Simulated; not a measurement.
# CH4BZn at 6 levels of theory: results, times and hardware

CH4BZn has 7 atoms, and is taken here with a charge of −1 and with spin multiplicity 1. A run at the CCSD(T)/def2-TZVPPD level (209 basis functions) took 89 s, on 2 threads of an Intel Xeon Platinum 8259CL (Cascade Lake). Every run below took under five minutes.

Neighbour distances include: Zn–C 1.87 Å, B–C 1.47 Å, Zn–H 1.58 Å, C–H 1.09 Å. Single points, computed with an electronic-structure code. Settings: def2-TZVPPD (209 functions). Each run used 2 threads of an Intel Xeon Platinum 8259CL (Cascade Lake).

| Method | Energy (hartree) | Correlation energy (hartree) | HOMO–LUMO gap (eV) | Wall time | Notes |
| --- | --- | --- | --- | --- | --- |
| PBE-D4 | −1844.39974 | – | – | 3.4 s |  |
| r²SCAN-D4 | −1844.70632 | – | – | 6.5 s |  |
| B3LYP-D4 | −1844.83614 | – | – | 5.5 s |  |
| PBE0-D4 | −1844.42533 | – | 3.76 | 6.0 s |  |
| ωB97M-V | −1844.62106 | – | – | 14 s |  |
| CCSD(T) | −1843.47736 | −0.83048 | – | 89 s | 11 frozen orbitals |

On like hardware and at like settings, r²SCAN-D4 took about 1.9 times as long as PBE-D4, ωB97M-V about 4.1 times and CCSD(T) about 26 times.

The CCSD(T) run was launched with `dft run in.yaml --threads 2 --pin off --events-out ev --progress --plain --max-ram 4352MiB`.

Each time is the wall time of a single run on a shared host, where other jobs can slow it. The program was a development build of December 2026, and later builds may differ in speed. Unless noted, its times include a search for a lower state from other starts. The results hold for the settings shown, and need not be converged.
